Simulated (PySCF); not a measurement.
# How long does PBE0 take for C8H15P?

C8H15P (SMILES C=CP(C=C)C(C)(C)C) has 24 atoms, and is taken here as neutral and with spin multiplicity 1. An NMR calculation at the PBE0/pcSseg-1 level (235 basis functions) took 93 s in PySCF, on 1 thread of an Arm Neoverse N1.

Neighbour distances: C–P 1.82 to 1.90 Å, C–C 1.34 to 1.53 Å, C–H 1.09 to 1.10 Å. NMR calculations, run with PySCF 2.14.0 (with in-house routines). Settings: pcSseg-1 (235 functions); density fitting. Each run used 1 thread of an Arm Neoverse N1.

| Method | Mean C shielding (ppm) | Mean H shielding (ppm) | HOMO–LUMO gap (eV) | Wall time | Notes |
| --- | --- | --- | --- | --- | --- |
| PBE0 | 98.5 | 28.06 | 5.99 | 93 s | continuum solvent, dichloromethane |
| ωB97X-D | 98.7 | 28.29 | 9.44 | 1.9 min |  |

No cost ratio is given, since the runs differ in settings.

Times are wall-clock times, each measured once on a host shared with other jobs, which makes it rough. Results belong to these settings; their convergence is not shown here.
